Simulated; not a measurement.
# How long does PBE0 take for C19H33ClOSi?

C19H33ClOSi (SMILES C[Si](C)(Cl)CCCCCCCCCCCOc1ccccc1) has 55 atoms, and is taken here as neutral and with spin multiplicity 3, which need not be its ground state. A run at the PBE0-D4/def2-TZVP level (892 basis functions) needed 30 s, on one NVIDIA H100 GPU and 2 threads of an AMD EPYC 7R13 (Zen 3). Every run below took under a minute.

Neighbour distances include: Si–Cl 2.11 Å, Si–C 1.88 to 1.89 Å, C–O 1.36 to 1.43 Å, C–C 1.40 to 1.54 Å. Single points, computed with an electronic-structure code. Settings: unrestricted; no search from other starts; density fitting. Each run used one NVIDIA H100 GPU and 2 threads of an AMD EPYC 7R13 (Zen 3).

| Method | Basis | Energy (hartree) | Dipole (D) | Wall time | Notes |
| --- | --- | --- | --- | --- | --- |
| PBE-D4 | def2-TZVP (892 functions) | −1567.68395 | – | 23 s | started from an earlier run |
| B97 | def2-mTZVPP (604 functions) | −1568.64501 | 3.57 | 21 s | also forces |
| PBE0-D4 | def2-TZVP (892 functions) | −1567.86152 | – | 30 s |  |

No ratio to PBE-D4/def2-TZVP is drawn for B97/def2-mTZVPP or PBE0-D4/def2-TZVP, since the runs differ in settings.

The PBE0-D4/def2-TZVP run was launched with `dft run in.yaml --threads 2 --pin off --events-out ev --progress --plain --max-ram 32768MiB --backend cuda --devices 0, --max-vram 18GiB`.

Times are wall-clock times, each measured once on a shared host, where other jobs can slow it. Other jobs may have used the GPU too. The times of the program are those of a development build of December 2026. The results hold for the settings shown, and need not be converged.
